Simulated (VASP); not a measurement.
# How long does r²SCAN take for Cd4P?

The system is a crystal of composition Cd4P. A run at the r²SCAN level (5 atoms, 10×10×4 k mesh) needed 9.5 min in VASP, with 1 MPI rank on an Intel Xeon. Every run below took under ten minutes.

Cell: 5 atoms, space group P-4m2, edges of 3.211, 3.211 and 10.870 Å, angles of 90°, 22.41 Å³ per atom. Single points with forces and stress, computed with VASP 6.6.1. Settings: a 10×10×4 k mesh; no spin polarisation.

| Method | Basis | Gap (eV) | Pressure (GPa) | Largest force (eV/Å) | Wall time | Hardware | Notes |
| --- | --- | --- | --- | --- | --- | --- | --- |
| PBE | PAW (Cd, P), 500 eV | none | 0.3 | 0.006 | 1.8 min | 1 MPI rank, AMD EPYC (Zen 5) | also fields on a grid |
| r²SCAN | PAW (Cd, P), 550 eV | none | −1.4 | 0.040 | 9.5 min | 1 MPI rank, Intel Xeon |  |

No cost ratio is given, since the runs differ in hardware and settings. The time of r²SCAN includes a first step with PBE, which took 2.3 min.

Each step of the r²SCAN run was launched with `mpirun -np 1 vasp_std > vasp.out`.

Times are wall-clock times, each measured once on a host shared with other jobs, which makes it rough. The results hold for the settings shown, and need not be converged.
